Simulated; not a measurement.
# What r²SCAN and CCSD(T) cost for C4H6FNa

C4H6FNa has 12 atoms, and is taken here as neutral and with spin multiplicity 1. A run at the CCSD(T)/def2-SVP level (115 basis functions) took 19 s, on 2 threads of an Arm Neoverse V2. Every run below took under a minute.

Neighbour distances: Na–F 1.97 Å, Na–C 2.78 to 2.92 Å, C–C 1.35 to 1.48 Å, C–H 1.09 to 1.10 Å. Single points, computed with an electronic-structure code. Each run used 2 threads of an Arm Neoverse V2.
- MP2 (def2-TZVPP, 271 functions; 6 frozen orbitals): 7.2 s; energy −417.45353 hartree, correlation energy −1.09678 hartree
- CCSD(T) (def2-SVP, 115 functions; 6 frozen orbitals): 19 s; energy −416.81623 hartree, correlation energy −0.81501 hartree

No cost ratio is given, since the runs differ in settings.

Another geometry was used too. Neighbour distances: Na–F 1.73 Å, Na–C 2.52 to 2.74 Å, C–C 1.33 to 1.45 Å, C–H 1.08 Å. Single point, run with an electronic-structure code. Settings: def2-SVP (115 functions); no search from other starts. r²SCAN-D4 took 2.1 s on 2 threads of an Arm Neoverse V2. Result: energy −417.72458 hartree.

The CCSD(T)/def2-SVP run was launched with `dft run input.yaml --threads 2 --pin off --max-ram 4350MiB --events-out events.jsonl --progress --plain --runs-dir runs`.

Each time is the wall time of a single run on a shared host, where other jobs can slow it. The times of the program are those of a development build of December 2026. Unless noted, its times include a search for a lower state from other starts. The results hold for the settings shown, and need not be converged.
